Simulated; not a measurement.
# How long does HSE06 take for NiSi31C32?

The system is a supercell of composition NiSi31C32. A run at the HSE06 level (64 atoms, 1×1×1 shifted k mesh) finished in 6.5 min, on 7 threads of an Arm Neoverse V2. Every run below took under ten minutes.

Cell: 64 atoms, edges of 8.714 Å, angles of 90°, 10.34 Å³ per atom. Single point with forces, populations and analysis of states, computed with an electronic-structure code. Settings: plane waves to 420 eV with PAW; a 1×1×1 shifted k mesh; spin-polarised; symmetry off. HSE06 took 6.5 min on 7 threads of an Arm Neoverse V2. Result: largest force 0.240 eV/Å.

At one k point in this cell, the results of HSE06 may be off.

Starting cell: 64 atoms, edges of 8.714 Å, angles of 90°, 10.34 Å³ per atom. Its atoms' positions may differ from those above. Relaxation of the atoms, run with an electronic-structure code. Further output: populations. Settings: plane waves to 420 eV with PAW; a 1×1×1 shifted k mesh; spin-polarised; symmetry off. PBEsol took 71 s on 7 threads of an Arm Neoverse V2. Result: gap 0.11 eV, net moment 2.00 μB.

The HSE06 run was launched with `dft run in.yaml --threads 7 --pin off --max-ram 26600MiB --runs-dir r --events-out ev --progress --plain`.

Times are wall-clock times, each measured once on a shared host, where other jobs can slow it. The program was a development build of December 2026, and later builds may differ in speed. With spin, its times can include a search for a lower state. Gaps lie between the cell's highest filled and lowest empty level on the k mesh. The 1×1×1 mesh is coarse, and a denser one would cost more. The results hold for the settings shown, and need not be converged.
